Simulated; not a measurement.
# C7H12O2 at 11 levels of theory: results, times and hardware

C7H12O2 (SMILES C=CC(=O)OCCCC) has 21 atoms, and is taken here as neutral and with spin multiplicity 1. A run at the CCSD(T)/def2-TZVPP level (447 basis functions) finished in 26 s, on one NVIDIA H100 GPU and 5 threads of an AMD EPYC 7R13 (Zen 3). Every run below took under a minute.

Neighbour distances: C–O 1.20 to 1.43 Å, C–C 1.33 to 1.52 Å, C–H 1.08 to 1.10 Å. Single points, run with an electronic-structure code. Each run used one NVIDIA H100 GPU and 5 threads of an AMD EPYC 7R13 (Zen 3).

| Method | Basis | Energy (hartree) | Correlation energy (hartree) | HOMO–LUMO gap (eV) | Dipole (D) | Wall time | Notes |
| --- | --- | --- | --- | --- | --- | --- | --- |
| LDA | def2-TZVPP (447 functions) | −420.94128 | – | 4.03 | – | 8.5 s |  |
| revPBE-D4 | def2-TZVPP (447 functions) | −424.50036 | – | 4.06 | – | 6.5 s |  |
| B97M-V | def2-TZVPP (447 functions) | −424.54509 | – | 4.75 | – | 7.0 s |  |
| r²SCAN-D4 | def2-TZVPP (447 functions) | −424.34144 | – | 4.53 | 1.60 | 7.5 s | also forces |
| HSE06-D4 | def2-TZVPP (447 functions) | −424.07069 | – | 5.89 | – | 6.0 s |  |
| PBE0-D4 | def2-TZVPP (447 functions) | −424.09506 | – | 6.68 | – | 4.8 s |  |
| ωB97X-V | def2-TZVPP (447 functions) | −424.45294 | – | 11.43 | – | 3.7 s |  |
| PBE-QIDH | def2-TZVPP (447 functions) | −424.01927 | – | – | – | 3.9 s | 9 frozen orbitals |
| MP2 | def2-QZVPP (873 functions) | −423.71412 | −1.74221 | – | – | 12 s | 9 frozen orbitals |
| RPA@PBE | def2-TZVPP (447 functions) | −424.49189 | −2.63671 | – | – | 20 s | 9 frozen orbitals |
| CCSD(T) | def2-TZVPP (447 functions) | −423.71744 | −1.76448 | – | – | 26 s | 9 frozen orbitals |

No ratio to LDA/def2-TZVPP is drawn for the higher levels, because of different settings or a GPU on a shared host. A busy host probably lengthened the run of RPA@PBE/def2-TZVPP.

The CCSD(T)/def2-TZVPP run was launched with `dft run in.yaml --threads 5 --pin off --events-out ev --progress --plain --max-ram 66560MiB --backend cuda --devices 0, --max-vram 37GiB`.

Each time is the wall time of a single run on a host shared with other jobs, which makes it rough. Other jobs may have used the GPU too. The times of the program are those of a development build of December 2026. Unless noted, its times include a search for a lower state from other starts. The results hold for the settings shown, and need not be converged.
